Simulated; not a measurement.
# Be48AlO48: results and run times by method

The system is a supercell of composition Be48AlO48 with a charge of +2 per cell. A run at the HSE06 level (97 atoms, 1×1×1 shifted k mesh) took 38 s, on one NVIDIA GB300 GPU and 8 threads of an Arm Neoverse V2. Every run below took under a minute.

Cell: 97 atoms, edges of 8.079, 9.328 and 8.746 Å, angles of 90°, 6.79 Å³ per atom. Single point with forces, populations and analysis of states, run with an electronic-structure code. Settings: plane waves to 420 eV with PAW; a 1×1×1 shifted k mesh; spin-polarised; symmetry off. HSE06 took 38 s on one NVIDIA GB300 GPU and 8 threads of an Arm Neoverse V2. Result: gap 2.89 eV, largest force 0.205 eV/Å, net moment 1.00 μB.

Starting cell: 97 atoms, edges of 8.079, 9.328 and 8.746 Å, angles of 90°, 6.79 Å³ per atom. Its atoms' positions may differ from those above. Relaxation of the atoms, computed with an electronic-structure code. Further output: populations. Settings: plane waves to 420 eV with PAW; a 1×1×1 shifted k mesh; spin-polarised; symmetry off. PBEsol took 46 s on one NVIDIA GB300 GPU and 8 threads of an Arm Neoverse V2. Result: gap 1.24 eV, net moment 1.00 μB.

The HSE06 run was launched with `dft run in.yaml --threads 8 --pin off --max-ram 118750MiB --runs-dir r --events-out ev --progress --plain --backend cuda --devices 0,`.

Each time is the wall time of a single run on a shared host, where other jobs can slow it. Other jobs may have used the GPU too. The program was a development build of December 2026, and later builds may differ in speed. With spin, its times can include a search for a lower state. Gaps lie between the cell's highest filled and lowest empty level on the k mesh. The 1×1×1 mesh is coarse, and a denser one would cost more. Results belong to these settings; their convergence is not shown here.
